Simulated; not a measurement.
# Na2Si46C48: results and run times by method

The system is a supercell of composition Na2Si46C48. A run at the HSE06 level (96 atoms, 1×1×1 shifted k mesh) needed 16 s, on one NVIDIA GB200 GPU and 8 threads of an Arm Neoverse V2. Every run below took under a minute.

Cell: 96 atoms, edges of 9.234, 10.663 and 10.076 Å, angles of 90°, 10.33 Å³ per atom. Single point with forces, populations and analysis of states, computed with an electronic-structure code. Settings: plane waves to 420 eV with PAW; a 1×1×1 shifted k mesh; no spin polarisation; symmetry off. HSE06 took 16 s on one NVIDIA GB200 GPU and 8 threads of an Arm Neoverse V2. Result: largest force 0.162 eV/Å.

At one k point in this cell, the results of HSE06 may be off.

Starting cell: 96 atoms, edges of 9.234, 10.663 and 10.076 Å, angles of 90°, 10.33 Å³ per atom. Its atoms' positions may differ from those above. Relaxation of the atoms, computed with an electronic-structure code. Further output: populations. Settings: plane waves to 420 eV with PAW; a 1×1×1 shifted k mesh; no spin polarisation; symmetry off. PBEsol took 5.7 s on one NVIDIA GB200 GPU and 8 threads of an Arm Neoverse V2. Result: gap 0.10 eV.

The HSE06 run was launched with `dft run in.yaml --threads 8 --pin off --max-ram 118750MiB --runs-dir r --events-out ev --progress --plain --backend cuda --devices 0, --max-vram 170GiB`.

Each time is the wall time of a single run on a host shared with other jobs, which makes it rough. Other jobs may have used the GPU too. The times of the program are those of a development build of December 2026. Gaps lie between the cell's highest filled and lowest empty level on the k mesh. Results belong to these settings; their convergence is not shown here.
